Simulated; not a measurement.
# Gd4N3: results and run times by method

The system is a crystal of composition Gd4N3. A run at the r²SCAN level (7 atoms, 6×6×6 k mesh) finished in 79 s, on 1 thread of an Intel Xeon 6975P-C (Granite Rapids). Every run below took under five minutes.

Starting cell: 7 atoms, space group P-43m, edges of 5.388 Å, angles of 90°, 22.35 Å³ per atom. Relaxation of cell and atoms, computed with an electronic-structure code. Further output: populations and fields on a grid. Settings: plane waves to 420 eV with PAW; a 6×6×6 k mesh; spin-polarised. PBE took 3.9 min on 1 thread of an Intel Xeon 6975P-C (Granite Rapids). Result: relaxed volume 22.69 Å³/atom, no gap, net moment 28.77 μB.

Another cell: 7 atoms, space group P-43m, edges of 5.415 Å, angles of 90°, 22.69 Å³ per atom. Single point with forces, stress and populations, run with an electronic-structure code. Settings: plane waves to 500 eV with PAW; a 6×6×6 k mesh; spin-polarised. r²SCAN took 79 s on 1 thread of an Intel Xeon 6975P-C (Granite Rapids). Result: no gap, pressure −0.4 GPa, largest force 0.031 eV/Å, net moment 29.00 μB.

The r²SCAN run was launched with `dft run input.yaml --threads 1 --pin off --max-ram 2560MiB --backend cpu --events-out ev --progress --plain --runs-dir out`.

Times are wall-clock times, each measured once on a host shared with other jobs, which makes it rough. The times of the program are those of a development build of December 2026. With spin, its times can include a search for a lower state. Some runs may not have reached the lowest state. Results belong to these settings; their convergence is not shown here.
